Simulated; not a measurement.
# Au12Ge12: results and run times by method

The system is an interface cell of composition Au12Ge12. A run at the HSE06 level (24 atoms, 4×4×1 k mesh) needed 3.6 min, on 8 threads of an Intel Xeon Platinum 8375C (Ice Lake), building on an earlier run. Every run below took under five minutes.

Cell: 24 atoms, edges of 4.001, 4.001 and 29.970 Å, angles of 90°. Single points, computed with an electronic-structure code. Settings: plane waves to 420 eV with PAW; no spin polarisation. Each one ran with 8 threads of an Intel Xeon Platinum 8375C (Ice Lake).

| Method | k mesh | Gap (eV) | Wall time | Notes |
| --- | --- | --- | --- | --- |
| PBE | 8×8×1 | none | 16 s |  |
| HSE06 | 4×4×1 | none | 3.6 min | started from an earlier run; also fields on a grid |

No ratio is drawn from the two times, since the runs differ in settings.

The HSE06 run was launched with `dft run input.yaml --threads 8 --pin off --max-ram 23552MiB --backend cpu --events-out ev --progress --plain --runs-dir out`.

Each time is the wall time of a single run on a host shared with other jobs, which makes it rough. The times of the program are those of a development build of December 2026. Results belong to these settings; their convergence is not shown here.
